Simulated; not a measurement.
# Al6N7H20 at 3 levels of theory: results, times and hardware

Al6N7H20 has 33 atoms, and is taken here as neutral and with spin multiplicity 2. A run at the PBE-QIDH/def2-TZVP level (559 basis functions) took 9.1 s, on one NVIDIA H100 GPU and 2 threads of an AMD EPYC 7R13 (Zen 3), building on an earlier run. Every run below took under ten seconds.

Neighbour distances: Al–Al 2.98 Å, Al–N 1.90 to 2.01 Å, Al–H 1.59 to 1.63 Å, N–H 1.03 to 1.04 Å. Single points, run with an electronic-structure code. Settings: def2-TZVP (559 functions); unrestricted; no search from other starts; density fitting. Each run used one NVIDIA H100 GPU and 2 threads of an AMD EPYC 7R13 (Zen 3).

| Method | Energy (hartree) | Wall time | Notes |
| --- | --- | --- | --- |
| PBE-D4 | −1849.31408 | 6.0 s | started from an earlier run |
| PBE0-D4 | −1849.48469 | 8.5 s |  |
| PBE-QIDH | −1848.85647 | 9.1 s | 37 frozen orbitals; started from an earlier run |

No ratio to PBE-D4 is drawn for PBE0-D4 or PBE-QIDH, because of different settings or a start from an earlier run.

The PBE-QIDH run was launched with `dft run in.yaml --threads 2 --pin off --events-out ev --progress --plain --max-ram 22528MiB --backend cuda --devices 0, --max-vram 18GiB`.

Each time is the wall time of a single run on a host shared with other jobs, which makes it rough. Other jobs may have used the GPU too. The times of the program are those of a development build of December 2026. Results belong to these settings; their convergence is not shown here.
